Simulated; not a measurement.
# What PBE and r²SCAN cost for BeNH4F3

The system is a periodic cell of composition BeNH4F3. A run at the r²SCAN level (36 atoms, 4×5×2 k mesh) finished in 3.7 min, on 1 thread of an Arm Neoverse V1. Every run below took under five minutes.

Cell: 36 atoms, space group Pc, edges of 5.830, 4.487 and 14.227 Å, angles of 90°, 113.8° and 90°, 9.46 Å³ per atom. Single points with forces, stress, populations, fields on a grid and field gradients, run with an electronic-structure code. Settings: a 4×5×2 k mesh; no spin polarisation. Each one ran with 1 thread of an Arm Neoverse V1.
- PBE (plane waves to 420 eV with PAW): 1.7 min; gap 6.07 eV, pressure 0.6 GPa, largest force 0.180 eV/Å
- r²SCAN (plane waves to 500 eV with PAW): 3.7 min; gap 6.75 eV, pressure −2.4 GPa, largest force 0.488 eV/Å

No cost ratio is given, since the runs differ in settings.

The r²SCAN run was launched with `dft run input.yaml --threads 1 --pin off --max-ram 2560MiB --backend cpu --events-out ev --progress --plain --runs-dir out`.

Each time is the wall time of a single run on a host shared with other jobs, which makes it rough. The times of the program are those of a development build of December 2026. Gaps are read on the k mesh, which can miss the band edges. The results hold for the settings shown, and need not be converged.
